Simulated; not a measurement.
# The cost of calculations on C2H7AlOS

C2H7AlOS has 12 atoms, and is taken here with a charge of +1 and with spin multiplicity 2. A run at the B97/def2-SVP level (113 basis functions) needed 17 s, on 4 threads of an Arm Neoverse N1. Every run below took under a minute.

Neighbour distances include: Al–S 2.43 Å, C–S 2.03 Å, Al–C 1.98 Å, C–O 1.36 Å. Single points with forces, run with an electronic-structure code. Settings: unrestricted. Each one ran with 4 threads of an Arm Neoverse N1.
- wPBEh (def2-TZVPD, 266 functions): 32 s; energy −795.61977 hartree
- B97 (def2-SVP, 113 functions): 17 s; energy −795.46968 hartree

No cost ratio is given, since the runs differ in settings.

The B97/def2-SVP run was launched with `dft run in.yaml --threads 4 --pin off --events-out ev --progress --plain --max-ram 10444MiB`.

Each time is the wall time of a single run on a shared host, where other jobs can slow it. The program was a development build of December 2026, and later builds may differ in speed. Unless noted, its times include a search for a lower state from other starts. Results belong to these settings; their convergence is not shown here.
